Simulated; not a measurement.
# The cost of calculations on CH8AlBOSi

CH8AlBOSi has 13 atoms, and is taken here as neutral and with spin multiplicity 1. A run at the CCSD(T)/def2-TZVPP level (289 basis functions) needed 70 s, on 4 threads of an Intel Xeon 6975P-C (Granite Rapids).

Neighbour distances include: Al–Si 2.73 Å, Al–O 1.70 Å, B–Si 1.86 Å, Al–C 1.94 Å. Single points, computed with an electronic-structure code. Each one ran with 4 threads of an Intel Xeon 6975P-C (Granite Rapids).

| Method | Basis | Energy (hartree) | Correlation energy (hartree) | HOMO–LUMO gap (eV) | Dipole (D) | Wall time | Notes |
| --- | --- | --- | --- | --- | --- | --- | --- |
| BLYP-D4 | def2-TZVPP (289 functions) | −674.98636 | – | 3.15 | – | 1.4 s |  |
| revPBE-D4 | def2-TZVPP (289 functions) | −674.89438 | – | 3.17 | – | 1.4 s |  |
| B97M-V | def2-TZVPP (289 functions) | −674.88619 | – | 3.51 | – | 4.8 s |  |
| r²SCAN-D4 | def2-TZVPP (289 functions) | −674.89547 | – | 3.47 | 0.99 | 2.9 s | also forces |
| HSE06-D4 | def2-TZVPP (289 functions) | −674.60509 | – | 4.10 | – | 2.5 s |  |
| LC-ωPBE | def2-TZVPP (289 functions) | −674.75814 | – | 9.30 | – | 2.0 s |  |
| PBE0-D4 | def2-TZVPP (289 functions) | −674.62665 | – | 4.86 | – | 2.2 s |  |
| B2PLYP | def2-TZVPP (289 functions) | −674.66684 | – | – | – | 4.5 s | 13 frozen orbitals |
| MP2 | def2-QZVPP (551 functions) | −673.84162 | −0.80169 | – | – | 21 s | 13 frozen orbitals |
| RPA@PBE | def2-TZVPP (289 functions) | −674.25132 | −1.29436 | – | – | 7.0 s | 13 frozen orbitals |
| CCSD(T) | def2-TZVPP (289 functions) | −673.85174 | −0.83470 | – | – | 70 s | 13 frozen orbitals |

With matching settings and hardware, B2PLYP/def2-TZVPP took about 3.1 times as long as BLYP-D4/def2-TZVPP, RPA@PBE/def2-TZVPP about 4.8 times and CCSD(T)/def2-TZVPP about 48 times. No ratio to BLYP-D4/def2-TZVPP is drawn for r²SCAN-D4/def2-TZVPP or MP2/def2-QZVPP, since the runs differ in settings.

The CCSD(T)/def2-TZVPP run was launched with `dft run in.yaml --threads 4 --pin off --events-out ev --progress --plain --max-ram 10444MiB`.

Times are wall-clock times, each measured once on a host shared with other jobs, which makes it rough. The times of the program are those of a development build of December 2026. Unless noted, its times include a search for a lower state from other starts. The results hold for the settings shown, and need not be converged.
